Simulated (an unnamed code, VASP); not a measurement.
# SrGe2Se3: results and run times by method

The system is a crystal of composition SrGe2Se3. A relaxation of cell and atoms at the r²SCAN+rVV10 level (6 atoms, 6×6×6 k mesh) finished in 1.9 min in the unnamed code, on 2 threads of an Intel Xeon Platinum 8488C (Sapphire Rapids).

Starting cell: 6 atoms, space group Cmmm, edges of 8.515, 8.515 and 3.848 Å, angles of 90°, 90° and 145.9°, 26.04 Å³ per atom. Relaxation of cell and atoms, run with the unnamed code. Settings: plane waves to 500 eV with PAW; a 6×6×6 k mesh; no spin polarisation. r²SCAN+rVV10 took 1.9 min on 2 threads of an Intel Xeon Platinum 8488C (Sapphire Rapids). Result: relaxed volume 26.45 Å³/atom, no gap.

Starting cell: 6 atoms, space group Cmmm, edges of 6.206, 6.206 and 4.926 Å, angles of 90°, 90° and 118.5°, 27.80 Å³ per atom. Relaxation of cell and atoms, computed with VASP 6.6.1. Settings: plane waves to 500 eV with PAW (Ge_d, Se, Sr_sv); a 4×4×4 k mesh; no spin polarisation; PBEsol. Result: relaxed volume 24.16 Å³/atom, no gap.

The r²SCAN+rVV10 run was launched with `dft run input.yaml --threads 2 --pin off --max-ram 2211MiB --backend cpu --events-out ev --progress --plain --runs-dir out`.

Each time is the wall time of a single run on a host shared with other jobs, which makes it rough. The unnamed code was a development build of December 2026, and later builds may differ in speed. Results belong to these settings; their convergence is not shown here.
